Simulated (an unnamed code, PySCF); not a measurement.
# C4H8N at 4 levels of theory: results, times and hardware

C4H8N (SMILES CC#[N+]CC) has 13 atoms, and is taken here with a charge of +1 and with spin multiplicity 1. A run at the CCSD(T)/def2-SVP level (110 basis functions) took 9.9 s in the unnamed code, on 2 threads of an Intel Xeon at 2.7 GHz.

Neighbour distances: C–N 1.15 to 1.44 Å, C–C 1.45 to 1.53 Å, C–H 1.10 Å. Single points, run with the unnamed code. Each run used 2 threads of an Intel Xeon at 2.7 GHz.
- MP2 (def2-TZVPP, 267 functions; 5 frozen orbitals): 5.7 s; energy −211.26315 hartree, correlation energy −0.84994 hartree
- CCSD(T) (def2-SVP, 110 functions; 5 frozen orbitals): 9.9 s; energy −210.95683 hartree, correlation energy −0.77826 hartree

No ratio is drawn from the two times, since the runs differ in settings.

Another geometry was used too. Neighbour distances: C–N 1.15 to 1.43 Å, C–C 1.44 to 1.52 Å, C–H 1.10 Å. TDDFT calculation with polarisability, computed with PySCF 2.14.0 (with in-house routines). Settings: def2-SVPD (164 functions); density fitting; CAM-B3LYP (6 singlets). Result: lowest singlet excitation 7.42 eV, HOMO–LUMO gap 11.43 eV.

Another geometry was used too. Neighbour distances: C–N 1.15 to 1.39 Å, C–C 1.40 to 1.53 Å, C–H 1.09 Å. Single point, run with the unnamed code. Settings: def2-SVP (110 functions); no search from other starts. r²SCAN-D4 took 1.3 s on 2 threads of an Intel Xeon at 2.7 GHz. Result: energy −211.42559 hartree.

The CCSD(T)/def2-SVP run was launched with `dft run input.yaml --threads 2 --pin off --max-ram 4350MiB --events-out events.jsonl --progress --plain --runs-dir runs`.

Times are wall-clock times, each measured once on a shared host, where other jobs can slow it. The times of the unnamed code are those of a development build of December 2026. Unless noted, its times include a search for a lower state from other starts. Results belong to these settings; their convergence is not shown here.
